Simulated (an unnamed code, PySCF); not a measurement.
How long does PBE0 take for C4H3?

C4H3 has 7 atoms, and is taken here with a charge of +1 and with spin multiplicity 3, which need not be its ground state. A run at the PBE0-D3(BJ)/def2-TZVP level (142 basis functions) took 4.7 s in PySCF, on 1 thread of an AMD EPYC 7B13 (Zen 3).

Neighbour distances: C–C 1.27 to 1.36 Å, C–H 1.09 to 1.10 Å. Single point, computed with PySCF 2.14.0 (with in-house routines). Settings: def2-TZVP (142 functions); unrestricted; density fitting. PBE0-D3(BJ) took 4.7 s on 1 thread of an AMD EPYC 7B13 (Zen 3). Result: energy −153.59182 hartree.

Another geometry was used too. Neighbour distances: C–C 1.22 to 1.33 Å, C–H 1.06 to 1.09 Å. Single point, computed with the unnamed code. Settings: def2-SVP (71 functions); unrestricted; no search from other starts; r²SCAN-D4. Result: energy −153.50570 hartree.

The r²SCAN-D4/def2-SVP run was launched with:
    dft run input.yaml --threads 1 --pin off --max-ram 2610MiB --events-out events.jsonl --progress --plain --runs-dir runs

Each time is the wall time of a single run on a host shared with other jobs, which makes it rough. Results belong to these settings; their convergence is not shown here.
